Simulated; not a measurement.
# The cost of calculations on BAsNH5

BAsNH5 (SMILES B[AsH]N) has 8 atoms, and is taken here as neutral and with spin multiplicity 1. A run at the CCSD(T)/def2-TZVPP level (180 basis functions) took 48 s, on 2 threads of an Arm Neoverse V2.

Neighbour distances include: As–N 1.85 Å, B–As 1.97 Å, As–H 1.52 Å, N–H 1.01 Å. Single points, computed with an electronic-structure code. Hardware for each run: 2 threads of an Arm Neoverse V2.

| Method | Basis | Energy (hartree) | Correlation energy (hartree) | HOMO–LUMO gap (eV) | Dipole (D) | Wall time | Notes |
| --- | --- | --- | --- | --- | --- | --- | --- |
| BLYP-D4 | def2-TZVPP (180 functions) | −2318.50395 | – | 3.04 | – | 1.6 s |  |
| revPBE-D4 | def2-TZVPP (180 functions) | −2318.29698 | – | 3.08 | – | 1.7 s |  |
| B97M-V | def2-TZVPP (180 functions) | −2318.07255 | – | 3.51 | – | 8.0 s |  |
| r²SCAN-D4 | def2-TZVPP (180 functions) | −2318.42422 | – | 3.54 | 1.03 | 3.8 s | also forces |
| HSE06-D4 | def2-TZVPP (180 functions) | −2318.10767 | – | 4.23 | – | 2.4 s |  |
| PBE0-D4 | def2-TZVPP (180 functions) | −2318.11133 | – | 5.01 | – | 2.2 s |  |
| r²SCANh-D4 | def2-TZVPP (180 functions) | −2318.41492 | – | 4.26 | – | 4.0 s |  |
| PBE-QIDH | def2-TZVPP (180 functions) | −2317.77317 | – | – | – | 4.0 s | 11 frozen orbitals |
| MP2 | def2-QZVPP (353 functions) | −2317.19337 | −0.89726 | – | – | 14 s | 11 frozen orbitals |
| RPA@PBE | def2-TZVPP (180 functions) | −2317.17958 | −0.97921 | – | – | 3.4 s | 11 frozen orbitals |
| CCSD(T) | def2-TZVPP (180 functions) | −2316.89231 | −0.64568 | – | – | 48 s | 11 frozen orbitals |

With matching settings and hardware, PBE-QIDH/def2-TZVPP took about 2.4 times as long as BLYP-D4/def2-TZVPP, RPA@PBE/def2-TZVPP about 2.1 times and CCSD(T)/def2-TZVPP about 29 times. No ratio to BLYP-D4/def2-TZVPP is drawn for r²SCAN-D4/def2-TZVPP or MP2/def2-QZVPP, since the runs differ in settings.

The CCSD(T)/def2-TZVPP run was launched with `dft run in.yaml --threads 2 --pin off --events-out ev --progress --plain --max-ram 4352MiB`.

Each time is the wall time of a single run on a host shared with other jobs, which makes it rough. The program was a development build of December 2026, and later builds may differ in speed. Unless noted, its times include a search for a lower state from other starts. Results belong to these settings; their convergence is not shown here.
